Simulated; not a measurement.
# The cost of calculations on PtCu

The system is a crystal of composition PtCu. A relaxation of cell and atoms at the r²SCAN level (2 atoms, 18×18×18 k mesh) took 77 s, on 1 thread of an Arm Neoverse V1.

Starting cell: 2 atoms, space group Pm-3m, edges of 2.995 Å, angles of 90°, 13.44 Å³ per atom. Relaxation of cell and atoms, computed with an electronic-structure code. Further output: fields on a grid. Settings: plane waves to 500 eV with PAW; an 18×18×18 k mesh; no spin polarisation. r²SCAN took 77 s on 1 thread of an Arm Neoverse V1. Result: relaxed volume 13.38 Å³/atom, no gap.

Starting cell: 2 atoms, space group Pm-3m, edges of 2.939 Å, angles of 90°, 12.70 Å³ per atom. Relaxation of cell and atoms, computed with an electronic-structure code. Settings: plane waves to 420 eV with PAW; a 6×6×6 k mesh; no spin polarisation. PBEsol took 3.4 s on 1 thread of an Arm Neoverse V2. Result: relaxed volume 13.18 Å³/atom, no gap.

The r²SCAN run was launched with `dft run input.yaml --threads 1 --pin off --max-ram 2560MiB --backend cpu --events-out ev --progress --plain --runs-dir out`.

Each time is the wall time of a single run on a shared host, where other jobs can slow it. The program was a development build of December 2026, and later builds may differ in speed. The results hold for the settings shown, and need not be converged.
